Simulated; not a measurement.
# C10H11F5O3Si at 3 levels of theory: results, times and hardware

C10H11F5O3Si (SMILES O[Si](O)(O)CCCCc1c(F)c(F)c(F)c(F)c1F) has 30 atoms, and is taken here as neutral and with spin multiplicity 3, which need not be its ground state. A run at the PBE0-D4/def2-TZVP level (661 basis functions) needed 8.0 s, on one NVIDIA H100 GPU and 2 threads of an AMD EPYC 7R13 (Zen 3).

Neighbour distances include: Si–O 1.66 to 1.67 Å, Si–C 1.86 Å, C–F 1.33 to 1.34 Å, C–C 1.40 to 1.53 Å. Single points, computed with an electronic-structure code. Settings: unrestricted; density fitting. Each run used one NVIDIA H100 GPU and 2 threads of an AMD EPYC 7R13 (Zen 3).

| Method | Basis | Energy (hartree) | Dipole (D) | Wall time | Notes |
| --- | --- | --- | --- | --- | --- |
| PBE-D4 | def2-TZVP (661 functions) | −1401.21799 | – | 7.0 s | no search from other starts; started from an earlier run |
| PBE0-D4 | def2-TZVP (661 functions) | −1401.26842 | – | 8.0 s | no search from other starts |
| ωB97X-V | pcseg-2 (728 functions) | −1402.12459 | 2.91 | 70 s | also forces |

No ratio to PBE-D4/def2-TZVP is drawn for PBE0-D4/def2-TZVP or ωB97X-V/pcseg-2, since the runs differ in settings.

The PBE0-D4/def2-TZVP run was launched with `dft run in.yaml --threads 2 --pin off --events-out ev --progress --plain --max-ram 32768MiB --backend cuda --devices 0, --max-vram 18GiB`.

Times are wall-clock times, each measured once on a shared host, where other jobs can slow it. Other jobs may have used the GPU too. The times of the program are those of a development build of December 2026. Unless noted, its times include a search for a lower state from other starts. Results belong to these settings; their convergence is not shown here.
